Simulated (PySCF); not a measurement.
# Timings for C3H9Ce: PBE, B3LYP and more

C3H9Ce has 13 atoms, and is taken here as neutral and with spin multiplicity 1. A run at the B3LYP level (120 basis functions) needed 4.9 s in PySCF, on 2 threads of an AMD EPYC 9R45 (Zen 5), building on an earlier run. Every run below took under ten seconds.

Neighbour distances: Ce–C 2.47 Å, C–H 1.11 Å. Single points with forces, computed with PySCF 2.14.0. Settings: Ce lcecp-1-SVP with ECP47, C def2-SVP, H def2-SVP (120 functions); density fitting; one f electron in the core, outside the multiplicity; started from an earlier run. Each run used 2 threads of an AMD EPYC 9R45 (Zen 5).

| Method | Energy (hartree) | HOMO–LUMO gap (eV) | Dipole (D) | Wall time |
| --- | --- | --- | --- | --- |
| BLYP | −151.71118 | 2.56 | 4.38 | 5.8 s |
| PBE | −151.66703 | 2.74 | 4.37 | 5.5 s |
| B3LYP | −151.85195 | 3.99 | 4.83 | 4.9 s |
| CAM-B3LYP | −151.70798 | 6.38 | 5.20 | 6.5 s |

No ratio to PBE is drawn for B3LYP or CAM-B3LYP, because of a start from an earlier run.

The B3LYP run was launched with `OMP_NUM_THREADS=2 python run.py`.

Times are wall-clock times, each measured once on a host shared with other jobs, which makes it rough. The results hold for the settings shown, and need not be converged.
